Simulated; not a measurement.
What PBE and PBE0 cost for C15H11N3

C15H11N3 (SMILES c1ccc(-c2ccc(-c3cccnc3)nc2)nc1) has 29 atoms, and is taken here as neutral and with spin multiplicity 1. A run at the PBE0/6-31G* level (274 basis functions) took 7.5 s, on one NVIDIA H100 GPU and 2 threads of an AMD EPYC 7R13 (Zen 3).

Neighbour distances: C–N 1.33 to 1.35 Å, C–C 1.40 to 1.48 Å, C–H 1.10 to 1.11 Å. Single points, run with an electronic-structure code. Settings: density fitting. Hardware for each run: one NVIDIA H100 GPU and 2 threads of an AMD EPYC 7R13 (Zen 3).

Method     Basis                      Energy (hartree)  HOMO–LUMO gap (eV)  Dipole (D)  Wall time  Notes
PBE-D4     def2-TZVP (624 functions)  −741.85551        2.93                –           8.0 s      no search from other starts; started from an earlier run
r²SCAN-D4  def2-TZVP (624 functions)  −742.32953        3.15                –           6.0 s      no search from other starts; started from an earlier run
PBE0       6-31G* (274 functions)     −741.61259        –                   3.85        7.5 s      also forces

No ratio to PBE-D4/def2-TZVP is drawn for r²SCAN-D4/def2-TZVP or PBE0/6-31G*, because of different settings or a start from an earlier run.

The PBE0/6-31G* run was launched with:
    dft run in.yaml --threads 2 --pin off --events-out ev --progress --plain --max-ram 32768MiB --backend cuda --devices 0, --max-vram 18GiB

Times are wall-clock times, each measured once on a shared host, where other jobs can slow it. Other jobs may have used the GPU too. The program was a development build of December 2026, and later builds may differ in speed. Unless noted, its times include a search for a lower state from other starts. The results hold for the settings shown, and need not be converged.
